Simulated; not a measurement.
# Timings for GeSiNH: PBE, CCSDT(Q) and more

GeSiNH has 4 atoms, and is taken here with a charge of +1 and with spin multiplicity 2. A run at the CCSDT(Q)/cc-pVDZ level (64 basis functions) took 85 s, on 1 thread of an Arm Neoverse V1. Every run below took under five minutes.

Neighbour distances: Ge–Si 2.51 Å, Ge–N 2.08 Å, Si–N 1.63 Å, N–H 1.01 Å. Single points, run with an electronic-structure code. Each run used 1 thread of an Arm Neoverse V1.

| Method | Basis | Energy (hartree) | Correlation energy (hartree) | Wall time | Notes |
| --- | --- | --- | --- | --- | --- |
| PBE | cc-pVDZ (64 functions) | −2421.00228 | – | 4.5 s | unrestricted |
| r²SCAN | cc-pVDZ (64 functions) | −2421.44796 | – | 6.5 s | unrestricted |
| HF | cc-pVDZ (64 functions) | −2419.03012 | – | 7.0 s | unrestricted |
| B3LYP | cc-pVDZ (64 functions) | −2421.58595 | – | 3.6 s | unrestricted |
| PBE0 | cc-pVDZ (64 functions) | −2421.07330 | – | 3.8 s | unrestricted |
| ωB97M-V | cc-pVDZ (64 functions) | −2421.38101 | – | 17 s | unrestricted |
| B2PLYP | cc-pVDZ (64 functions) | −2420.93383 | – | 8.5 s | 20 frozen orbitals; unrestricted |
| MP2 | 6-31G (53 functions) | −2418.85082 | −0.19516 | 9.0 s | 20 frozen orbitals; unrestricted; also forces |
| RPA@PBE | cc-pVDZ (64 functions) | −2419.49612 | −0.50350 | 7.5 s | 20 frozen orbitals; unrestricted |
| MRCISD+Q(9,9) | cc-pVDZ (64 functions) | −2419.36732 | – | 26 s | frozen core; restricted open-shell |
| CCSD(T) | cc-pVDZ (64 functions) | −2419.36863 | −0.33851 | 20 s | 20 frozen orbitals; unrestricted |
| CCSDT(Q) | cc-pVDZ (64 functions) | −2419.37143 | −0.34131 | 85 s | 20 frozen orbitals; unrestricted |

No ratio to PBE/cc-pVDZ is drawn for the higher levels, because of different settings or searches for a lower state. CCSDT(Q)/cc-pVDZ lies 2.80 millihartree below CCSD(T)/cc-pVDZ.

The CCSDT(Q)/cc-pVDZ run was launched with `dft run in.yaml --threads 1 --pin off --events-out ev --progress --plain --max-ram 2393MiB`.

Times are wall-clock times, each measured once on a host shared with other jobs, which makes it rough. The times of the program are those of a development build of December 2026. Unless noted, its times include a search for a lower state from other starts. The results hold for the settings shown, and need not be converged.
